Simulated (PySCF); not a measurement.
# Timings for C7H6ClOP: CAM-B3LYP and PBE0

C7H6ClOP (SMILES CC(=O)c1pcccc1Cl) has 16 atoms, and is taken here as neutral and with spin multiplicity 1. An NMR calculation at the PBE0/pcSseg-1 level (214 basis functions) needed 42 s in PySCF, on 1 thread of an Arm Neoverse V1. Every run below took under five minutes.

Neighbour distances include: C–Cl 1.75 Å, C–P 1.73 to 1.76 Å, C–O 1.21 Å, C–C 1.39 to 1.51 Å. NMR calculations, run with PySCF 2.14.0 (with in-house routines). Settings: pcSseg-1 (214 functions); density fitting. Each one ran with 1 thread of an Arm Neoverse V1.

| Method | Mean C shielding (ppm) | Mean H shielding (ppm) | HOMO–LUMO gap (eV) | Wall time | Notes |
| --- | --- | --- | --- | --- | --- |
| CAM-B3LYP | 34.8 | 26.01 | 7.45 | 61 s |  |
| PBE0 | 38.9 | 25.61 | 5.21 | 42 s | continuum solvent, water |

No cost ratio is given, since the runs differ in settings.

Each time is the wall time of a single run on a shared host, where other jobs can slow it. The results hold for the settings shown, and need not be converged.
